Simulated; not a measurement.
# Hg2Te2 at 7 levels of theory: results, times and hardware

Hg2Te2 has 4 atoms, and is taken here as neutral and with spin multiplicity 5, which need not be its ground state. A run at the CCSD(T)/def2-SVP level (116 basis functions) took 63 s, on 4 threads of an Arm Neoverse V1, building on an earlier run. Every run below took under five minutes.

Neighbour distances: Hg–Te 3.12 Å. Single points, run with an electronic-structure code. Settings: unrestricted; no search from other starts; core potential; started from an earlier run. Hardware for each run: 4 threads of an Arm Neoverse V1.

| Method | Basis | Energy (hartree) | Correlation energy (hartree) | Wall time | Notes |
| --- | --- | --- | --- | --- | --- |
| PBE-D4 | def2-TZVP (186 functions) | −843.11347 | – | 13 s |  |
| r²SCAN-D4 | def2-TZVP (186 functions) | −843.39247 | – | 30 s |  |
| BHLYP-D4 | def2-TZVP (186 functions) | −842.68207 | – | 13 s |  |
| PBE0-D4 | def2-TZVP (186 functions) | −843.06266 | – | 11 s |  |
| r²SCANh-D4 | def2-TZVP (186 functions) | −843.32251 | – | 18 s |  |
| MP2 | def2-TZVP (186 functions) | −840.84325 | −1.74939 | 9.0 s | 8 frozen orbitals |
| CCSD(T) | def2-SVP (116 functions) | −839.98592 | −0.92524 | 63 s | 8 frozen orbitals |

No ratio to PBE-D4/def2-TZVP is drawn for the higher levels, because of different settings or a start from an earlier run.

The CCSD(T)/def2-SVP run was launched with `dft run in.yaml --threads 4 --pin off --events-out ev --progress --plain --max-ram 4787MiB`.

Times are wall-clock times, each measured once on a shared host, where other jobs can slow it. The times of the program are those of a development build of December 2026. The results hold for the settings shown, and need not be converged.
